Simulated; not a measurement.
# How long does CCSD(T) take for C2H2GaN?

C2H2GaN (SMILES N#C[CH2][Ga]) has 6 atoms, and is taken here as neutral and with spin multiplicity 1. A run at the CCSD(T)/def2-TZVP level (153 basis functions) took 33 s, on 2 threads of an Arm Neoverse V1.

Neighbour distances: Ga–C 2.14 Å, C–N 1.17 Å, C–C 1.44 Å, C–H 1.10 Å. Single points, computed with an electronic-structure code. Each run used 2 threads of an Arm Neoverse V1.
- PBE0 (def2-TZVPD, 183 functions; also forces): 4.5 s; energy −2056.63209 hartree, HOMO–LUMO gap 4.53 eV, dipole 4.71 D
- CCSD(T) (def2-TZVP, 153 functions; 12 frozen orbitals): 33 s; energy −2055.37512 hartree, correlation energy −0.74460 hartree

No ratio is drawn from the two times, since the runs differ in settings.

The CCSD(T)/def2-TZVP run was launched with `dft run input.yaml --threads 2 --pin off --max-ram 4350MiB --events-out events.jsonl --progress --plain --runs-dir runs`.

Each time is the wall time of a single run on a host shared with other jobs, which makes it rough. The times of the program are those of a development build of December 2026. Unless noted, its times include a search for a lower state from other starts. The results hold for the settings shown, and need not be converged.
